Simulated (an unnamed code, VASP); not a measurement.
# The cost of calculations on AuSbBr4

The system is a crystal of composition AuSbBr4. A relaxation of cell and atoms at the r²SCAN+rVV10 level (6 atoms, 6×6×4 k mesh) finished in 3.3 min in the unnamed code, on 2 threads of an Intel Xeon Platinum 8488C (Sapphire Rapids).

Starting cell: 6 atoms, space group C2/m, edges of 7.745, 7.745 and 7.632 Å, angles of 122.3°, 122.3° and 30°, 31.76 Å³ per atom. Relaxation of cell and atoms, computed with the unnamed code. Settings: plane waves to 500 eV with PAW; a 6×6×4 k mesh; no spin polarisation. r²SCAN+rVV10 took 3.3 min on 2 threads of an Intel Xeon Platinum 8488C (Sapphire Rapids). Result: relaxed volume 30.51 Å³/atom, gap 0.85 eV.

The cell is the same as at the start above. Single point with forces, stress and fields on a grid, run with VASP 6.6.1. Settings: plane waves to 520 eV with PAW (Au, Br, Sb); a 6×6×4 k mesh; no spin polarisation; PBEsol. Result: gap 0.51 eV, pressure 0.0 GPa.

The r²SCAN+rVV10 run was launched with `dft run input.yaml --threads 2 --pin off --max-ram 2211MiB --backend cpu --events-out ev --progress --plain --runs-dir out`.

Times are wall-clock times, each measured once on a host shared with other jobs, which makes it rough. The times of the unnamed code are those of a development build of December 2026. Gaps are read on the k mesh, which can miss the band edges. The results hold for the settings shown, and need not be converged.
